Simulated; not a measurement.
# CuAl7: results and run times by method

CuAl7 has 8 atoms, and is taken here with a charge of −1 and with spin multiplicity 2. A run at the PBE0-D4/def2-SVP level (157 basis functions) needed 11 s, on 4 threads of an AMD EPYC 9R14 (Zen 4). Every run below took under a minute.

Neighbour distances: Cu–Al 2.42 to 2.47 Å, Al–Al 2.50 to 2.78 Å. Single points, computed with an electronic-structure code. Settings: def2-SVP (157 functions); unrestricted; no search from other starts. Each one ran with 4 threads of an AMD EPYC 9R14 (Zen 4).
- PBE-D4 (started from an earlier run): 4.8 s; energy −3335.76411 hartree
- BHLYP-D4 (started from an earlier run): 11 s; energy −3336.79781 hartree
- PBE0-D4: 11 s; energy −3335.89645 hartree

No ratio to PBE-D4 is drawn for BHLYP-D4 or PBE0-D4, because of different settings or a start from an earlier run. ⟨S²⟩ of the unrestricted determinant reaches 0.96, against 0.75 for a pure spin state.

The PBE0-D4 run was launched with `dft run in.yaml --threads 4 --pin off --events-out ev --progress --plain --max-ram 4787MiB`.

Each time is the wall time of a single run on a shared host, where other jobs can slow it. The times of the program are those of a development build of December 2026. The results hold for the settings shown, and need not be converged.
